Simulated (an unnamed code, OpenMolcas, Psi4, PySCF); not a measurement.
CH2O at 17 levels of theory: results, times and hardware

CH2O (SMILES [CH2][O-]) has 4 atoms, and is taken here with a charge of −1 and with spin multiplicity 2.

Neighbour distances: C–O 1.31 Å, C–H 1.12 Å. Single points, run with the unnamed code. Settings: STO-3G (12 functions); unrestricted. Each run used 1 thread of an AMD EPYC 7R43 (Zen 3).

Method    Energy (hartree)  Correlation energy (hartree)  Wall time  Notes
PBE       −112.61193        –                             0.79 s
revPBE    −112.72346        –                             0.79 s
r²SCAN    −112.70185        –                             2.0 s
HF        −112.12745        –                             0.10 s
B3LYP     −112.74492        –                             0.95 s
HSE06     −112.62685        –                             1.0 s
ωB97M-V   −112.72989        –                             7.5 s
B2PLYP    −112.56441        –                             0.77 s     2 frozen orbitals
MP2       −112.19686        −0.06941                      0.10 s     2 frozen orbitals
RPA@PBE   −112.28129        −0.16639                      0.87 s     2 frozen orbitals
CCSD(T)   −112.22202        −0.09457                      0.18 s     2 frozen orbitals
CCSDT     −112.22262        −0.09517                      0.47 s     2 frozen orbitals
CCSDT(Q)  −112.22269        −0.09524                      0.65 s     2 frozen orbitals
CCSDTQ    −112.22269        −0.09524                      35 s       2 frozen orbitals
full CI   −112.22268        –                             0.28 s     2 frozen orbitals

No ratio to PBE is drawn for the higher levels, because of different settings or searches for a lower state. CCSDTQ lies 0.67 millihartree below CCSD(T).

The geometry is the same as above. Single points, run with PySCF 2.14.0. Settings: STO-3G (12 functions); unrestricted. Hardware for each run: 1 thread of an Arm Neoverse N1.

Method   Energy (hartree)  Correlation energy (hartree)  Notes
PBE      −112.61193        –
r²SCAN   −112.70186        –
PBE0     −112.63244        –
B2PLYP   −112.56441        –                             2 frozen orbitals
MP2      −112.19686        −0.06941                      2 frozen orbitals
CISD     −112.21779        −0.09035                      2 frozen orbitals
CCSD(T)  −112.22202        −0.09457                      2 frozen orbitals
CCSDT    −112.22262        −0.09517                      2 frozen orbitals

The highest filled level lies above zero in at least one run, where the extra charge is then held only by the finite basis. CCSDT lies 0.60 millihartree below CCSD(T).

The geometry is the same as above. Single points, computed with Psi4 1.11. Settings: unrestricted.

Method   Basis                      Energy (hartree)  Correlation energy (hartree)  Hardware                                             Notes
r²SCAN   def2-TZVP (74 functions)   −114.45081        –                             1 thread, Intel Xeon Platinum 8259CL (Cascade Lake)
HSE06    def2-TZVPP (90 functions)  −114.39282        –                             1 thread, Intel Xeon Platinum 8259CL (Cascade Lake)
CCSD(T)  def2-TZVPP (90 functions)  −114.28939        −0.43710                      1 thread, Intel Xeon 6975P-C (Granite Rapids)        2 frozen orbitals

No ratio to r²SCAN/def2-TZVP is drawn for HSE06/def2-TZVPP or CCSD(T)/def2-TZVPP, since the runs differ in hardware or settings. The highest filled level lies above zero in at least one run, where the extra charge is then held only by the finite basis.

The geometry is the same as above. Single points, run with OpenMolcas 26.06. Settings: STO-3G (12 functions); unrestricted. Hardware for each run: 1 thread of an Intel Xeon Platinum 8375C (Ice Lake).

Method  Energy (hartree)
PBE     −112.61193
r²SCAN  −112.70186
HF      −112.12745
PBE0    −112.63244

The highest filled level lies above zero in at least one run, where the extra charge is then held only by the finite basis.

The CCSD(T)/def2-TZVPP run was launched with:
    python run.py

Times are wall-clock times, each measured once on a shared host, where other jobs can slow it. The unnamed code was a development build of December 2026, and later builds may differ in speed. Unless noted, its times include a search for a lower state from other starts. Results belong to these settings; their convergence is not shown here.
